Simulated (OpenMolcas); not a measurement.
# What PBE and CCSD cost for CH2F2N

CH2F2N (SMILES N[C](F)F) has 6 atoms, and is taken here as neutral and with spin multiplicity 2. A run at the CCSD/6-31G level (40 basis functions) took 7.5 s in OpenMolcas, on 1 thread of an Arm Neoverse V2. Every run below took under a minute.

Neighbour distances: C–F 1.35 Å, C–N 1.37 Å, N–H 1.01 Å. Single points, computed with OpenMolcas 26.06. Each run used 1 thread of an Arm Neoverse V2.

| Method | Basis | Energy (hartree) | Dipole (D) | Wall time | Notes |
| --- | --- | --- | --- | --- | --- |
| PBE | pcseg-1 (66 functions) | −293.33216 | 2.66 | 26 s | unrestricted; also forces |
| HF | def2-SVP (66 functions) | −292.07687 | 2.72 | 4.2 s | unrestricted; also forces |
| B3LYP | 6-31G* (64 functions) | −293.66749 | 2.54 | 27 s | unrestricted; Cartesian functions; also forces |
| PBE0 | def2-SVP (66 functions) | −293.16458 | 2.73 | 26 s | unrestricted; also forces |
| CCSD | 6-31G (40 functions) | −292.64482 | – | 7.5 s | restricted open-shell |

On like hardware and at like settings, PBE0/def2-SVP took about 6.1 times as long as HF/def2-SVP. No ratio to HF/def2-SVP is drawn for B3LYP/6-31G* or CCSD/6-31G, since the runs differ in settings.

The CCSD/6-31G run was launched with `pymolcas job.input > job.log`.

Times are wall-clock times, each measured once on a host shared with other jobs, which makes it rough. Results belong to these settings; their convergence is not shown here.
